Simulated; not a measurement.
# C3H4N: results and run times by method

C3H4N has 8 atoms, and is taken here with a charge of −1 and with spin multiplicity 1. A run at the CCSD(T)/def2-TZVPPD level (216 basis functions) finished in 99 s, on 2 threads of an Arm Neoverse V1. Every run below took under five minutes.

Neighbour distances: C–N 1.31 to 1.43 Å, C–C 1.35 Å, N–H 1.04 Å, C–H 1.09 to 1.12 Å. Single points, computed with an electronic-structure code. Settings: def2-TZVPPD (216 functions). Each one ran with 2 threads of an Arm Neoverse V1.
- PBE-D4: 2.3 s; energy −171.19187 hartree
- r²SCAN-D4: 5.5 s; energy −171.29821 hartree
- B3LYP-D4: 3.3 s; energy −171.42110 hartree
- PBE0-D4: 3.0 s; energy −171.19445 hartree, HOMO–LUMO gap 4.43 eV
- ωB97M-V: 11 s; energy −171.33163 hartree
- CCSD(T) (4 frozen orbitals): 99 s; energy −171.03812 hartree, correlation energy −0.75718 hartree

On like hardware and at like settings, r²SCAN-D4 took about 2.4 times as long as PBE-D4, ωB97M-V about 4.7 times and CCSD(T) about 44 times.

The CCSD(T) run was launched with `dft run in.yaml --threads 2 --pin off --events-out ev --progress --plain --max-ram 4352MiB`.

Each time is the wall time of a single run on a host shared with other jobs, which makes it rough. The program was a development build of December 2026, and later builds may differ in speed. Unless noted, its times include a search for a lower state from other starts. Results belong to these settings; their convergence is not shown here.
